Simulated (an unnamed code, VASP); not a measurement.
# What PBE and r²SCAN cost for MgCuGa

The system is a crystal of composition MgCuGa. A run at the r²SCAN level (9 atoms, 3×3×5 k mesh) finished in 8.3 min in VASP, with 1 MPI rank on an AMD EPYC 7R13 (Zen 3).

Starting cell: 12 atoms, space group Amm2, edges of 8.204, 5.086 and 5.086 Å, angles of 60.8°, 90° and 90°, 15.45 Å³ per atom. Relaxation of cell and atoms, run with the unnamed code. Settings: plane waves to 420 eV with PAW; a 2×4×4 k mesh; no spin polarisation; PBE. Result: relaxed volume 16.18 Å³/atom, no gap.

Another cell: 9 atoms, space group P-62m, edges of 6.790, 6.790 and 4.105 Å, angles of 90°, 90° and 120°, 18.22 Å³ per atom. Single point with forces and stress, computed with VASP 6.6.1. Settings: plane waves to 520 eV with PAW (Cu, Ga_d, Mg); a 3×3×5 k mesh; no spin polarisation. r²SCAN took 8.3 min with 1 MPI rank on an AMD EPYC 7R13 (Zen 3). Result: no gap, pressure −3.3 GPa, largest force 0.787 eV/Å.

The forces show that the atoms are well away from equilibrium. The time of r²SCAN includes a first step with PBE, which took 2.5 min.

Each step of the r²SCAN run was launched with `mpirun -np 1 vasp_std > vasp.out`.

Times are wall-clock times, each measured once on a shared host, where other jobs can slow it. The results hold for the settings shown, and need not be converged.
